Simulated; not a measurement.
# AlB2 at 10 levels of theory: results, times and hardware

AlB2 has 3 atoms, and is taken here as neutral and with spin multiplicity 2. A run at the CCSD(T)/def2-QZVPP level (184 basis functions) took 19 min, on 4 threads of an Arm Neoverse V2.

Neighbour distances: Al–B 1.99 to 2.20 Å. Single points, run with an electronic-structure code. Settings: unrestricted.

| Method | Basis | Energy (hartree) | Correlation energy (hartree) | Dipole (D) | Wall time | Hardware | Notes |
| --- | --- | --- | --- | --- | --- | --- | --- |
| PBE | cc-pVDZ (46 functions) | −291.58294 | – | – | 14 s | 1 thread, AMD EPYC 7R13 (Zen 3) |  |
| r²SCAN | cc-pVDZ (46 functions) | −291.74454 | – | 0.82 | 77 s | 1 thread, AMD EPYC 7R13 (Zen 3) | also forces |
| HF | cc-pVDZ (46 functions) | −291.01807 | – | – | 2.8 s | 1 thread, AMD EPYC 7R13 (Zen 3) |  |
| B3LYP | cc-pVDZ (46 functions) | −291.81812 | – | – | 22 s | 1 thread, AMD EPYC 7R13 (Zen 3) |  |
| PBE0 | cc-pVDZ (46 functions) | −291.60814 | – | 1.03 | 33 s | 1 thread, AMD EPYC 7R13 (Zen 3) | also forces |
| ωB97X-V | cc-pVDZ (46 functions) | −291.71753 | – | – | 1.9 min | 1 thread, AMD EPYC 7R13 (Zen 3) |  |
| B2PLYP | cc-pVDZ (46 functions) | −291.60679 | – | – | 50 s | 1 thread, AMD EPYC 7R13 (Zen 3) | 7 frozen orbitals |
| RPA@PBE | cc-pVDZ (46 functions) | −291.30598 | −0.37367 | – | 27 s | 1 thread, AMD EPYC 7R13 (Zen 3) | 7 frozen orbitals |
| CCSD(T) | cc-pVDZ (46 functions) | −291.18907 | −0.17100 | – | 36 s | 1 thread, AMD EPYC 7R13 (Zen 3) | 7 frozen orbitals; also forces |
| CCSD(T) | def2-TZVPP (104 functions) | −291.22557 | −0.19682 | – | 71 s | 1 × NVIDIA H100 + 2 threads, AMD EPYC 7R13 (Zen 3) | 7 frozen orbitals |
| CCSD(T) | def2-QZVPP (184 functions) | −291.24185 | −0.20520 | – | 19 min | 4 threads, Arm Neoverse V2 | 7 frozen orbitals |
| CCSDT(Q) | cc-pVDZ (46 functions) | −291.19888 | −0.18081 | – | 81 s | 1 thread, AMD EPYC 7R13 (Zen 3) | 7 frozen orbitals |

No ratio to PBE/cc-pVDZ is drawn for the higher levels, because of different hardware or settings or searches for a lower state. ⟨S²⟩ of the unrestricted determinant reaches 2.70, against 0.75 for a pure spin state. CCSDT(Q)/cc-pVDZ lies 9.81 millihartree below CCSD(T)/cc-pVDZ. The T1 diagnostic reaches 0.097, so coupled cluster is less dependable here than usual.

The CCSD(T)/def2-QZVPP run was launched with `dft run in.yaml --threads 4 --pin off --events-out ev --progress --plain --max-ram 9574MiB`.

Times are wall-clock times, each measured once on a host shared with other jobs, which makes it rough. Other jobs may have used the GPU too. The program was a development build of December 2026, and later builds may differ in speed. Unless noted, its times include a search for a lower state from other starts. The results hold for the settings shown, and need not be converged.
